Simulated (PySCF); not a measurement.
What ωB97X and PBE0 cost for C5H9

C5H9 (SMILES CC=[C+]CC) has 14 atoms, and is taken here with a charge of +1 and with spin multiplicity 1. An NMR calculation at the PBE0/pcSseg-1 level (130 basis functions) finished in 10 s in PySCF, on 1 thread of an Arm Neoverse V1. Every run below took under a minute.

Neighbour distances: C–C 1.28 to 1.52 Å, C–H 1.10 to 1.13 Å. NMR calculation, run with PySCF 2.14.0 (with in-house routines). Settings: pcSseg-1 (130 functions); density fitting. PBE0 took 10 s on 1 thread of an Arm Neoverse V1. Result: mean C shielding 88.8 ppm, mean H shielding 27.78 ppm, HOMO–LUMO gap 5.34 eV.

The geometry is the same as above. Single point, run with PySCF 2.14.0 (with in-house routines). Settings: def2-TZVP (209 functions); density fitting; continuum solvent, water. ωB97X-D3(BJ) took 12 s on 1 thread of an Arm Neoverse V1. Result: energy −195.86263 hartree, HOMO–LUMO gap 10.24 eV.

Times are wall-clock times, each measured once on a shared host, where other jobs can slow it. Results belong to these settings; their convergence is not shown here.
